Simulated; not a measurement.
# NaNHSeF: results and run times by method

NaNHSeF has 5 atoms, and is taken here as neutral and with spin multiplicity 1. A run at the r²SCAN-D4/def2-SVP level (80 basis functions) needed 2.6 s, on 1 thread of an Arm Neoverse V1. Every run below took under ten seconds.

Neighbour distances include: Na–Se 2.72 Å, N–Se 1.57 Å, Na–F 1.87 Å, Na–N 2.17 Å. Single points, run with an electronic-structure code. Each one ran with 1 thread of an Arm Neoverse V1.

| Method | Basis | Energy (hartree) | Wall time | Notes |
| --- | --- | --- | --- | --- |
| r²SCAN-D4 | def2-SVP (80 functions) | −2718.40060 | 2.6 s | no search from other starts |
| HF | STO-3G (38 functions) | −2685.53392 | 0.28 s |  |

No ratio is drawn from the two times, since the runs differ in settings.

The r²SCAN-D4/def2-SVP run was launched with `dft run input.yaml --threads 1 --pin off --max-ram 2610MiB --events-out events.jsonl --progress --plain --runs-dir runs`.

Times are wall-clock times, each measured once on a shared host, where other jobs can slow it. The times of the program are those of a development build of December 2026. Unless noted, its times include a search for a lower state from other starts. The results hold for the settings shown, and need not be converged.
